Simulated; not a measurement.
# WOs3: results and run times by method

The system is a crystal of composition WOs3. A relaxation of cell and atoms at the r²SCAN level (8 atoms, 9×9×8 k mesh) finished in 93 s, on 4 threads of an Arm Neoverse V1. Every run below took under five minutes.

Starting cell: 8 atoms, space group P6_3/mmc, edges of 5.554, 5.554 and 4.408 Å, angles of 90°, 90° and 120°, 14.72 Å³ per atom. Relaxations of cell and atoms, run with an electronic-structure code. Settings: no spin polarisation.
- PBE (plane waves to 420 eV with PAW; 12×12×8 mesh): 3.8 min on 1 thread of an Arm Neoverse V1; relaxed volume 14.71 Å³/atom, no gap
- r²SCAN (plane waves to 500 eV with PAW; 9×9×8 mesh): 93 s on 4 threads of an Arm Neoverse V1; relaxed volume 14.45 Å³/atom, no gap

No ratio is drawn from the two times, since the runs differ in hardware and settings.

The r²SCAN run was launched with `dft run input.yaml --threads 4 --pin off --max-ram 8192MiB --backend cpu --events-out ev --progress --plain --runs-dir out`.

Each time is the wall time of a single run on a shared host, where other jobs can slow it. The program was a development build of December 2026, and later builds may differ in speed. The results hold for the settings shown, and need not be converged.
